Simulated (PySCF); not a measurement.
C4H7S at 2 levels of theory: results, times and hardware

C4H7S (SMILES CC1CC1[S-]) has 12 atoms, and is taken here with a charge of −1 and with spin multiplicity 1. An NMR calculation at the PBE0/pcSseg-1 level (127 basis functions) finished in 11 s in PySCF, on 1 thread of an Arm Neoverse V1. Every run below took under a minute.

Neighbour distances: C–S 1.77 Å, C–C 1.51 Å, C–H 1.08 to 1.09 Å. NMR calculations, run with PySCF 2.14.0 (with in-house routines). Settings: density fitting. Each one ran with 1 thread of an Arm Neoverse V1.

Method  Basis                          Mean C shielding (ppm)  Mean H shielding (ppm)  HOMO–LUMO gap (eV)  Wall time  Notes
PBE0    pcSseg-1 (127 functions)       166.6                   30.98                   4.95                11 s       also field gradients and a triplet excitation
ωB97X   6-311+G(2d,p) (185 functions)  172.5                   31.14                   7.25                22 s

No cost ratio is given, since the runs differ in settings.

Times are wall-clock times, each measured once on a shared host, where other jobs can slow it. Results belong to these settings; their convergence is not shown here.
